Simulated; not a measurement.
# The cost of calculations on Si2H3BrF2

Si2H3BrF2 has 8 atoms, and is taken here with a charge of −1 and with spin multiplicity 2. A run at the PBE0/def2-TZVPD level (250 basis functions) needed 18 s, on 2 threads of an Intel Xeon Platinum 8259CL (Cascade Lake).

Neighbour distances: Si–Br 2.20 Å, Si–Si 2.33 Å, Si–F 1.59 Å, Si–H 1.48 Å. Single point, run with an electronic-structure code. Settings: cc-pVTZ (213 functions); unrestricted. ωB97X took 55 s on 4 threads of an Intel Xeon Platinum 8581C (Emerald Rapids). Result: energy −3354.87790 hartree.

Another geometry was used too. Neighbour distances: Si–Br 2.21 Å, Si–Si 2.33 Å, Si–F 1.62 Å, Si–H 1.49 Å. Single point, computed with an electronic-structure code. Settings: def2-TZVPD (250 functions); unrestricted; no search from other starts. PBE0 took 18 s on 2 threads of an Intel Xeon Platinum 8259CL (Cascade Lake). Result: energy −3354.17021 hartree.

The PBE0/def2-TZVPD run was launched with `dft run input.yaml --threads 2 --pin off --max-ram 4350MiB --events-out events.jsonl --progress --plain --runs-dir runs`.

Times are wall-clock times, each measured once on a host shared with other jobs, which makes it rough. The times of the program are those of a development build of December 2026. Unless noted, its times include a search for a lower state from other starts. Results belong to these settings; their convergence is not shown here.
